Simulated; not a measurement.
The cost of calculations on Ir3O5

Ir3O5 has 8 atoms, and is taken here as neutral and with spin multiplicity 2. A run at the RPA@PBE/def2-TZVP level (275 basis functions) needed 25 s, on 4 threads of an AMD EPYC 7B13 (Zen 3), building on an earlier run. Every run below took under a minute.

Neighbour distances: Ir–Ir 2.46 to 2.69 Å, Ir–O 1.70 to 1.94 Å, O–O 1.41 Å. Single points, computed with an electronic-structure code. Settings: def2-TZVP (275 functions); unrestricted; no search from other starts; core potential; started from an earlier run. Hardware for each run: 4 threads of an AMD EPYC 7B13 (Zen 3).

Method      Energy (hartree)  Correlation energy (hartree)  Dipole (D)  Wall time  Notes
LDA         −686.31442        –                             –           6.0 s
PBE-D4      −689.13343        –                             2.83        11 s       also forces
r²SCAN-D4   −689.28103        –                             –           19 s
HSE06-D4    −688.80995        –                             –           27 s
PBE0-D4     −688.82379        –                             –           32 s
r²SCANh-D4  −689.13167        –                             –           38 s
MP2         −687.14584        −2.57047                      –           47 s       5 frozen orbitals
RPA@PBE     −688.07169        −3.81393                      –           25 s       5 frozen orbitals

No ratio to PBE-D4 is drawn for the higher levels, since the runs differ in settings. ⟨S²⟩ of the unrestricted determinant reaches 3.15, against 0.75 for a pure spin state.

The RPA@PBE run was launched with:
    dft run in.yaml --threads 4 --pin off --events-out ev --progress --plain --max-ram 4787MiB

Each time is the wall time of a single run on a host shared with other jobs, which makes it rough. The program was a development build of December 2026, and later builds may differ in speed. The results hold for the settings shown, and need not be converged.
